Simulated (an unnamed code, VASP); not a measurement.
# LiSr2P2: PBEsol and r²SCAN

The system is a crystal of composition LiSr2P2. A relaxation of cell and atoms at the r²SCAN level (5 atoms, 6×6×6 k mesh) finished in 68 s in the unnamed code, on 1 thread of an AMD EPYC 9R45 (Zen 5).

Starting cell: 5 atoms, space group I4/mmm, edges of 6.213 Å, angles of 138.7°, 138.7° and 59.8°, 20.69 Å³ per atom. Relaxation of cell and atoms, run with the unnamed code. Settings: plane waves to 500 eV with PAW; a 6×6×6 k mesh; no spin polarisation. r²SCAN took 68 s on 1 thread of an AMD EPYC 9R45 (Zen 5). Result: relaxed volume 28.14 Å³/atom, no gap.

Another cell: 5 atoms, space group I4/mmm, edges of 5.679 Å, angles of 116.9°, 116.9° and 95.4°, 26.98 Å³ per atom. Single point with forces and stress, computed with VASP 6.6.1. Settings: plane waves to 750 eV with PAW (Li_sv, P, Sr_sv); an 8×8×8 k mesh; no spin polarisation; PBEsol. Result: no gap, pressure 0.1 GPa, largest force 0.011 eV/Å.

A busy host probably lengthened the run of PBEsol.

The r²SCAN run was launched with `dft run input.yaml --threads 1 --pin off --max-ram 2560MiB --backend cpu --events-out ev --progress --plain --runs-dir out`.

Each time is the wall time of a single run on a host shared with other jobs, which makes it rough. The times of the unnamed code are those of a development build of December 2026. Results belong to these settings; their convergence is not shown here.
